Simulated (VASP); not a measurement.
# The cost of calculations on CuTe

The system is a crystal of composition CuTe. A run at the r²SCAN level (2 atoms, 10×10×10 k mesh) took 7.4 min in VASP, with 1 MPI rank on an AMD EPYC (Zen 5).

Cell: 2 atoms, space group F-43m, edges of 4.169 Å, angles of 60°, 25.61 Å³ per atom. Single points with populations, computed with VASP 6.6.1. Settings: a 10×10×10 k mesh; spin-polarised.
- PBE (plane waves to 600 eV with PAW (Cu, Te)): 70 s with 1 MPI rank on an Intel Xeon; no gap, pressure 0.2 GPa
- revPBE (plane waves to 600 eV with PAW (Cu, Te)): 79 s with 1 MPI rank on an Intel Xeon; no gap, pressure 1.7 GPa
- r²SCAN (plane waves to 660 eV with PAW (Cu, Te)): 7.4 min with 1 MPI rank on an AMD EPYC (Zen 5); no gap, pressure −1.7 GPa

No ratio to PBE is drawn for r²SCAN, since the runs differ in hardware and settings. The time of r²SCAN includes a first step with PBE, which took 1.8 min.

Each step of the r²SCAN run was launched with `mpirun -np 1 vasp_std > vasp.out`.

Each time is the wall time of a single run on a host shared with other jobs, which makes it rough. The results hold for the settings shown, and need not be converged.
